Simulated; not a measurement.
What HF and r²SCAN cost for AlGeNH5F

AlGeNH5F (SMILES [F][AlH][NH][GeH3]) has 9 atoms, and is taken here as neutral and with spin multiplicity 1. A run at the r²SCAN-D4/def2-SVP level (103 basis functions) took 2.1 s, on 2 threads of an Arm Neoverse V1.

Neighbour distances include: Ge–N 1.83 Å, Al–F 1.65 Å, Al–N 1.79 Å, Ge–H 1.49 to 1.50 Å. Single points, computed with an electronic-structure code. Each one ran with 2 threads of an Arm Neoverse V1.

Method     Basis                     Energy (hartree)  Wall time  Notes
r²SCAN-D4  def2-SVP (103 functions)  −2476.57074       2.1 s      no search from other starts
HF         STO-3G (42 functions)     −2445.56006       0.20 s

No ratio is drawn from the two times, since the runs differ in settings.

The r²SCAN-D4/def2-SVP run was launched with:
    dft run input.yaml --threads 2 --pin off --max-ram 4350MiB --events-out events.jsonl --progress --plain --runs-dir runs

Each time is the wall time of a single run on a host shared with other jobs, which makes it rough. The program was a development build of December 2026, and later builds may differ in speed. Unless noted, its times include a search for a lower state from other starts. Results belong to these settings; their convergence is not shown here.
